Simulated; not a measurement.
# Timings for CHAlFSi: r²SCAN, CCSD(T) and more

CHAlFSi (SMILES [F][Al]1[CH]=[Si-]1) has 5 atoms, and is taken here with a charge of −1 and with spin multiplicity 1. A run at the CCSD(T)/def2-SVPD level (99 basis functions) took 5.7 s, on 1 thread of an Intel Xeon 6975P-C (Granite Rapids). Every run below took under ten seconds.

Neighbour distances include: Al–Si 2.37 Å, Al–F 1.73 Å, Si–C 1.84 Å, Al–C 1.87 Å. Single points, run with an electronic-structure code. Each one ran with 1 thread of an Intel Xeon 6975P-C (Granite Rapids).
- PBE0 (def2-TZVPD, 172 functions; also forces): 3.9 s; energy −670.21464 hartree, HOMO–LUMO gap 3.14 eV
- MP2 (def2-TZVPPD, 190 functions; 12 frozen orbitals): 4.2 s; energy −669.43333 hartree, correlation energy −0.60958 hartree
- CCSD(T) (def2-SVPD, 99 functions; 12 frozen orbitals): 5.7 s; energy −669.02603 hartree, correlation energy −0.54643 hartree

No ratio to PBE0/def2-TZVPD is drawn for MP2/def2-TZVPPD or CCSD(T)/def2-SVPD, since the runs differ in settings.

Another geometry was used too. Neighbour distances include: Al–Si 2.45 Å, Al–F 1.81 Å, Si–C 1.77 Å, Al–C 2.20 Å. Single point, computed with an electronic-structure code. Settings: def2-SVPD (99 functions); no search from other starts. r²SCAN-D4 took 2.5 s on 1 thread of an Intel Xeon 6975P-C (Granite Rapids). Result: energy −670.05282 hartree.

The CCSD(T)/def2-SVPD run was launched with `dft run input.yaml --threads 1 --pin off --max-ram 2610MiB --events-out events.jsonl --progress --plain --runs-dir runs`.

Each time is the wall time of a single run on a shared host, where other jobs can slow it. The times of the program are those of a development build of December 2026. Unless noted, its times include a search for a lower state from other starts. Results belong to these settings; their convergence is not shown here.
